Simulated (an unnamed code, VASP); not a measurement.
# The cost of calculations on Ge5Si3O16

The system is a periodic cell of composition Ge5Si3O16. A run at the HSE06 level (72 atoms, 1×1×1 k mesh) took 4.5 min in the unnamed code, on 7 threads of an Arm Neoverse V2.

Cell: 72 atoms, space group P1, edges of 9.937, 9.955 and 11.161 Å, angles of 90°, 90° and 120°, 13.28 Å³ per atom. Single points with forces, populations and analysis of states, computed with the unnamed code. Settings: a 1×1×1 k mesh; no spin polarisation. Hardware for each run: 7 threads of an Arm Neoverse V2.

| Method | Basis | Gap (eV) | Largest force (eV/Å) | Wall time |
| --- | --- | --- | --- | --- |
| r²SCAN | PAW, 500 eV | 4.64 | 0.301 | 30 s |
| HSE06 | PAW, 420 eV | 5.89 | 0.462 | 4.5 min |

No cost ratio is given, since the runs differ in settings.

The cell is the same as above. Single points with forces, stress and fields on a grid, run with VASP 6.6.1. Settings: no spin polarisation.

| Method | Basis | k mesh | Gap (eV) | Pressure (GPa) | Largest force (eV/Å) | Hardware |
| --- | --- | --- | --- | --- | --- | --- |
| PBEsol | PAW (Ge_d, O, Si), 600 eV | 1×1×1 shifted | 4.90 | −0.2 | 0.114 | 1 MPI rank, Intel Xeon |
| r²SCAN | PAW (Ge_d, O, Si), 660 eV | 1×1×1 | 4.58 | −2.2 | 0.230 | 1 MPI rank, AMD EPYC (Zen 5) |

Each step of the r²SCAN (VASP) run was launched with `mpirun -np 1 vasp_gam > vasp.out`.

Each time is the wall time of a single run on a host shared with other jobs, which makes it rough. The times of the unnamed code are those of a development build of December 2026. Gaps are read on the k mesh, which can miss the band edges. The 1×1×1 mesh is coarse, and a denser one would cost more. Results belong to these settings; their convergence is not shown here.
